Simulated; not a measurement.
# Timings for C4H4FN3: r²SCAN, CCSD(T) and more

C4H4FN3 (SMILES FC=Cc1nc[nH]n1) has 12 atoms, and is taken here as neutral and with spin multiplicity 1. A run at the CCSD(T)/def2-SVP level (132 basis functions) needed 25 s, on 4 threads of an Arm Neoverse V1. Every run below took under a minute.

Neighbour distances include: C–F 1.33 Å, N–N 1.35 Å, C–N 1.32 to 1.38 Å, C–C 1.35 to 1.45 Å. Single points, computed with an electronic-structure code. Each run used 4 threads of an Arm Neoverse V1.

| Method | Basis | Energy (hartree) | Correlation energy (hartree) | Wall time | Notes |
| --- | --- | --- | --- | --- | --- |
| MP2 | def2-TZVPP (304 functions) | −418.17126 | −1.47403 | 8.4 s | 8 frozen orbitals |
| CCSD(T) | def2-SVP (132 functions) | −417.47772 | −1.26689 | 25 s | 8 frozen orbitals |

No cost ratio is given, since the runs differ in settings.

Another geometry was used too. Neighbour distances include: C–F 1.33 Å, N–N 1.33 Å, C–N 1.30 to 1.36 Å, C–C 1.33 to 1.44 Å. Single point, run with an electronic-structure code. Settings: def2-SVP (132 functions); no search from other starts. r²SCAN-D4 took 1.6 s on 4 threads of an Arm Neoverse V1. Result: energy −418.36134 hartree.

The CCSD(T)/def2-SVP run was launched with `dft run input.yaml --threads 4 --pin off --max-ram 7830MiB --events-out events.jsonl --progress --plain --runs-dir runs`.

Times are wall-clock times, each measured once on a host shared with other jobs, which makes it rough. The program was a development build of December 2026, and later builds may differ in speed. Unless noted, its times include a search for a lower state from other starts. The results hold for the settings shown, and need not be converged.
